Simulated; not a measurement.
# BGeSiH4F: results and run times by method

BGeSiH4F (SMILES F[B]1[SiH2][GeH2]1) has 8 atoms, and is taken here as neutral and with spin multiplicity 1. A run at the CCSD(T)/def2-TZVPP level (208 basis functions) finished in 2.4 min, on 2 threads of an Arm Neoverse V1. Every run below took under five minutes.

Neighbour distances include: Ge–Si 2.50 Å, B–Ge 2.04 Å, B–Si 1.95 Å, B–F 1.32 Å. Single points, computed with an electronic-structure code. Each run used 2 threads of an Arm Neoverse V1.

| Method | Basis | Energy (hartree) | Correlation energy (hartree) | HOMO–LUMO gap (eV) | Dipole (D) | Wall time | Notes |
| --- | --- | --- | --- | --- | --- | --- | --- |
| LDA | def2-TZVPP (208 functions) | −2488.38279 | – | 2.94 | – | 1.8 s |  |
| BLYP-D4 | def2-TZVPP (208 functions) | −2493.67726 | – | 3.04 | – | 2.9 s |  |
| B97M-V | def2-TZVPP (208 functions) | −2493.15293 | – | 3.38 | – | 13 s |  |
| r²SCAN-D4 | def2-TZVPP (208 functions) | −2493.54324 | – | 3.35 | 0.83 | 7.5 s | also forces |
| HSE06-D4 | def2-TZVPP (208 functions) | −2493.11154 | – | 4.03 | – | 4.8 s |  |
| PBE0-D4 | def2-TZVPP (208 functions) | −2493.12380 | – | 4.80 | – | 4.4 s |  |
| r²SCAN0-D4 | def2-TZVPP (208 functions) | −2493.50290 | – | 5.00 | – | 7.5 s |  |
| B2PLYP | def2-TZVPP (208 functions) | −2493.06020 | – | – | – | 8.5 s | 16 frozen orbitals |
| MP2 | def2-QZVPP (393 functions) | −2491.86273 | −1.02765 | – | – | 30 s | 16 frozen orbitals |
| RPA@PBE | def2-TZVPP (208 functions) | −2491.90067 | −1.19139 | – | – | 7.0 s | 16 frozen orbitals |
| CCSD(T) | def2-TZVPP (208 functions) | −2491.56525 | −0.78607 | – | – | 2.4 min | 16 frozen orbitals |

At the same numerical settings on the same kind of machine, B2PLYP/def2-TZVPP took about 4.9 times as long as LDA/def2-TZVPP, RPA@PBE/def2-TZVPP about 4.0 times and CCSD(T)/def2-TZVPP about 81 times. No ratio to LDA/def2-TZVPP is drawn for r²SCAN-D4/def2-TZVPP or MP2/def2-QZVPP, since the runs differ in settings.

The CCSD(T)/def2-TZVPP run was launched with `dft run in.yaml --threads 2 --pin off --events-out ev --progress --plain --max-ram 4352MiB`.

Times are wall-clock times, each measured once on a host shared with other jobs, which makes it rough. The times of the program are those of a development build of December 2026. Unless noted, its times include a search for a lower state from other starts. The results hold for the settings shown, and need not be converged.
